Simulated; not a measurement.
# Ga2HF: results and run times by method

Ga2HF has 4 atoms, and is taken here with a charge of +1 and with spin multiplicity 2. A run at the CCSDT(Q)/cc-pVDZ level (73 basis functions) needed 2.4 min, on 1 thread of an Arm Neoverse V1. Every run below took under five minutes.

Neighbour distances: Ga–Ga 2.71 Å, Ga–F 1.77 Å, Ga–H 1.78 Å. Single points, computed with an electronic-structure code. Settings: cc-pVDZ (73 functions); unrestricted. Hardware for each run: 1 thread of an Arm Neoverse V1.

| Method | Energy (hartree) | Correlation energy (hartree) | Wall time | Notes |
| --- | --- | --- | --- | --- |
| PBE | −3949.12615 | – | 6.5 s |  |
| r²SCAN | −3949.72477 | – | 21 s | also forces |
| HF | −3946.18310 | – | 14 s |  |
| B3LYP | −3949.90066 | – | 7.0 s |  |
| HSE06 | −3949.18869 | – | 17 s |  |
| ωB97X-V | −3949.39107 | – | 30 s |  |
| B2PLYP | −3948.89427 | – | 11 s | 29 frozen orbitals |
| RPA@PBE | −3946.60149 | −0.48091 | 9.0 s | 29 frozen orbitals |
| CCSD(T) | −3946.49217 | −0.30907 | 59 s | 29 frozen orbitals; also forces |
| CCSDT(Q) | −3946.49440 | −0.31130 | 2.4 min | 29 frozen orbitals |

No ratio to PBE is drawn for the higher levels, because of different settings or searches for a lower state. CCSDT(Q) lies 2.23 millihartree below CCSD(T).

The CCSDT(Q) run was launched with `dft run in.yaml --threads 1 --pin off --events-out ev --progress --plain --max-ram 2393MiB`.

Times are wall-clock times, each measured once on a host shared with other jobs, which makes it rough. The program was a development build of December 2026, and later builds may differ in speed. Unless noted, its times include a search for a lower state from other starts. The results hold for the settings shown, and need not be converged.
